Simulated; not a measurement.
The cost of calculations on Cd27Te26I

The system is a supercell of composition Cd27Te26I with a charge of +1 per cell. A run at the r²SCAN level (54 atoms, 2×2×2 k mesh) finished in 6.2 min, on 4 threads of an Intel Xeon at 2.5 GHz (Skylake/Cascade Lake).

Starting cell: 54 atoms, edges of 13.598 Å, angles of 60°, 32.92 Å³ per atom. Relaxation of the atoms, run with an electronic-structure code. Further output: populations, fields on a grid and field gradients. Settings: plane waves to 420 eV with PAW; a 2×2×2 k mesh; no spin polarisation. PBE took 10 min on 4 threads of an Intel Xeon at 2.5 GHz (Skylake/Cascade Lake). Result: gap 0.87 eV.

Cell: 54 atoms, edges of 13.598 Å, angles of 60°, 32.92 Å³ per atom. Its atoms' positions may differ from those above. Single point with forces, stress, populations and field gradients, computed with an electronic-structure code. Settings: plane waves to 500 eV with PAW; a 2×2×2 k mesh; no spin polarisation. r²SCAN took 6.2 min on 4 threads of an Intel Xeon at 2.5 GHz (Skylake/Cascade Lake). Result: gap 1.38 eV, largest force 0.039 eV/Å.

The r²SCAN run was launched with:
    dft run input.yaml --threads 4 --pin off --max-ram 10240MiB --backend cpu --events-out ev --progress --plain --runs-dir out

Times are wall-clock times, each measured once on a host shared with other jobs, which makes it rough. The program was a development build of December 2026, and later builds may differ in speed. Gaps lie between the cell's highest filled and lowest empty level on the k mesh. Results belong to these settings; their convergence is not shown here.
